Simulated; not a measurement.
What LDA and CCSD(T) cost for CH6AlClSSi

CH6AlClSSi has 11 atoms, and is taken here as neutral and with spin multiplicity 1. A run at the CCSD(T)/def2-TZVPP level (283 basis functions) took 2.5 min, on 4 threads of an Intel Xeon Platinum 8375C (Ice Lake). Every run below took under five minutes.

Neighbour distances include: Al–Cl 2.52 Å, Al–S 2.18 Å, C–Cl 1.85 Å, Si–C 1.87 Å. Single points, computed with an electronic-structure code. Each one ran with 4 threads of an Intel Xeon Platinum 8375C (Ice Lake).

Method     Basis                       Energy (hartree)  Correlation energy (hartree)  HOMO–LUMO gap (eV)  Dipole (D)  Wall time  Notes
LDA        def2-TZVPP (283 functions)  −1426.65474       –                             4.33                –           4.2 s
revPBE-D4  def2-TZVPP (283 functions)  −1431.87304       –                             4.47                –           3.6 s
B97M-V     def2-TZVPP (283 functions)  −1431.78222       –                             5.01                –           9.5 s
r²SCAN-D4  def2-TZVPP (283 functions)  −1431.99689       –                             4.96                2.15        7.5 s      also forces
HSE06-D4   def2-TZVPP (283 functions)  −1431.52943       –                             5.81                –           8.0 s
LC-ωPBE    def2-TZVPP (283 functions)  −1431.68906       –                             11.47               –           4.0 s
PBE0-D4    def2-TZVPP (283 functions)  −1431.56049       –                             6.59                –           5.5 s
PBE-QIDH   def2-TZVPP (283 functions)  −1431.20444       –                             –                   –           8.5 s      21 frozen orbitals
MP2        def2-QZVPP (517 functions)  −1430.19357       −0.80764                      –                   –           36 s       21 frozen orbitals
RPA@PBE    def2-TZVPP (283 functions)  −1430.59228       −1.31694                      –                   –           6.0 s      21 frozen orbitals
CCSD(T)    def2-TZVPP (283 functions)  −1430.19595       −0.85182                      –                   –           2.5 min    21 frozen orbitals

With matching settings and hardware, PBE-QIDH/def2-TZVPP took about 2.0 times as long as LDA/def2-TZVPP, RPA@PBE/def2-TZVPP about 1.4 times and CCSD(T)/def2-TZVPP about 35 times. No ratio to LDA/def2-TZVPP is drawn for r²SCAN-D4/def2-TZVPP or MP2/def2-QZVPP, since the runs differ in settings.

The CCSD(T)/def2-TZVPP run was launched with:
    dft run in.yaml --threads 4 --pin off --events-out ev --progress --plain --max-ram 10444MiB

Times are wall-clock times, each measured once on a shared host, where other jobs can slow it. The times of the program are those of a development build of December 2026. Unless noted, its times include a search for a lower state from other starts. Results belong to these settings; their convergence is not shown here.
